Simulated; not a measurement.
# Mg63WSi32 at 2 levels of theory: results, times and hardware

The system is a supercell of composition Mg63WSi32 with a charge of −1 per cell. A run at the HSE06 level (96 atoms, 1×1×1 shifted k mesh) needed 93 s, on one NVIDIA GB200 GPU and 8 threads of an Arm Neoverse V2. Every run below took under five minutes.

Cell: 96 atoms, edges of 12.649 Å, angles of 90°, 21.08 Å³ per atom. Single point with forces, populations and analysis of states, computed with an electronic-structure code. Settings: plane waves to 420 eV with PAW; a 1×1×1 shifted k mesh; spin-polarised; symmetry off. HSE06 took 93 s on one NVIDIA GB200 GPU and 8 threads of an Arm Neoverse V2. Result: largest force 0.377 eV/Å.

At one k point in this cell, the results of HSE06 may be off.

Starting cell: 96 atoms, edges of 12.649 Å, angles of 90°, 21.08 Å³ per atom. Its atoms' positions may differ from those above. Relaxation of the atoms, computed with an electronic-structure code. Further output: populations. Settings: plane waves to 420 eV with PAW; a 1×1×1 shifted k mesh; spin-polarised; symmetry off. PBEsol took 7.6 s on one NVIDIA GB200 GPU and 8 threads of an Arm Neoverse V2. Result: gap 0.10 eV, net moment 1.00 μB.

The HSE06 run was launched with `dft run in.yaml --threads 8 --pin off --max-ram 118750MiB --runs-dir r --events-out ev --progress --plain --backend cuda --devices 0, --max-vram 170GiB`.

Times are wall-clock times, each measured once on a host shared with other jobs, which makes it rough. Other jobs may have used the GPU too. The times of the program are those of a development build of December 2026. With spin, its times can include a search for a lower state. Gaps lie between the cell's highest filled and lowest empty level on the k mesh. Results belong to these settings; their convergence is not shown here.
